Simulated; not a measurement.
# Si4H9Br: results and run times by method

Si4H9Br (SMILES [SiH3][SiH2][SiH]([SiH3])Br) has 14 atoms, and is taken here as neutral and with spin multiplicity 1. A run at the CCSD(T)/def2-SVP level (149 basis functions) needed 40 s, on 2 threads of an Arm Neoverse V2. Every run below took under a minute.

Neighbour distances: Si–Br 2.26 Å, Si–Si 2.35 Å, Si–H 1.49 to 1.50 Å. Single points, computed with an electronic-structure code. Each one ran with 2 threads of an Arm Neoverse V2.

| Method | Basis | Energy (hartree) | Correlation energy (hartree) | Wall time | Notes |
| --- | --- | --- | --- | --- | --- |
| MP2 | def2-TZVPP (342 functions) | −3734.24925 | −0.77869 | 19 s | 29 frozen orbitals |
| CCSD(T) | def2-SVP (149 functions) | −3733.47881 | −0.73516 | 40 s | 29 frozen orbitals |

No cost ratio is given, since the runs differ in settings.

Another geometry was used too. Neighbour distances: Si–Br 2.28 Å, Si–Si 2.32 to 2.33 Å, Si–H 1.46 to 1.47 Å. Single point, computed with an electronic-structure code. Settings: def2-SVP (149 functions); no search from other starts. r²SCAN-D4 took 4.2 s on 2 threads of an Arm Neoverse V2. Result: energy −3736.77571 hartree, HOMO–LUMO gap 5.01 eV.

The CCSD(T)/def2-SVP run was launched with `dft run input.yaml --threads 2 --pin off --max-ram 5220MiB --events-out events.jsonl --progress --plain --runs-dir runs`.

Times are wall-clock times, each measured once on a host shared with other jobs, which makes it rough. The times of the program are those of a development build of December 2026. Unless noted, its times include a search for a lower state from other starts. The results hold for the settings shown, and need not be converged.
